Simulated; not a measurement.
# What PBE and CCSDT(Q) cost for NaGe

NaGe has 2 atoms, and is taken here with a charge of −1 and with spin multiplicity 3, which need not be its ground state. A run at the CCSDT(Q)/aug-cc-pVDZ level (63 basis functions) finished in 72 s, on 1 thread of an Intel Xeon Platinum 8488C (Sapphire Rapids).

Neighbour distances: Na–Ge 2.82 Å. Single points, computed with an electronic-structure code. Settings: aug-cc-pVDZ (63 functions); unrestricted. Hardware for each run: 1 thread of an Intel Xeon Platinum 8488C (Sapphire Rapids).

| Method | Energy (hartree) | Correlation energy (hartree) | Wall time | Notes |
| --- | --- | --- | --- | --- |
| PBE | −2238.82553 | – | 14 s |  |
| r²SCAN | −2239.21152 | – | 35 s | also forces |
| HF | −2237.20438 | – | 9.0 s |  |
| B3LYP | −2239.31388 | – | 24 s |  |
| BHLYP | −2239.22258 | – | 11 s |  |
| r²SCANh | −2239.20207 | – | 36 s |  |
| B2PLYP | −2238.71415 | – | 21 s | 19 frozen orbitals |
| MP2 | −2237.26333 | −0.05895 | 10 s | 19 frozen orbitals; also forces |
| RPA@PBE | −2237.32694 | −0.15607 | 20 s | 19 frozen orbitals |
| CCSD(T) | −2237.28360 | −0.07923 | 37 s | 19 frozen orbitals; also forces |
| CCSDT(Q) | −2237.28569 | −0.08131 | 72 s | 19 frozen orbitals |

No ratio to PBE is drawn for the higher levels, because of different settings or searches for a lower state. The highest filled level lies above zero in at least one run, where the extra charge is then held only by the finite basis. ⟨S²⟩ of the unrestricted determinant reaches 2.93, against 2.00 for a pure spin state. CCSDT(Q) lies 2.09 millihartree below CCSD(T). The T1 diagnostic reaches 0.078, so coupled cluster is less dependable here than usual.

The CCSDT(Q) run was launched with `dft run in.yaml --threads 1 --pin off --events-out ev --progress --plain --max-ram 2393MiB`.

Each time is the wall time of a single run on a shared host, where other jobs can slow it. The times of the program are those of a development build of December 2026. Unless noted, its times include a search for a lower state from other starts. Results belong to these settings; their convergence is not shown here.
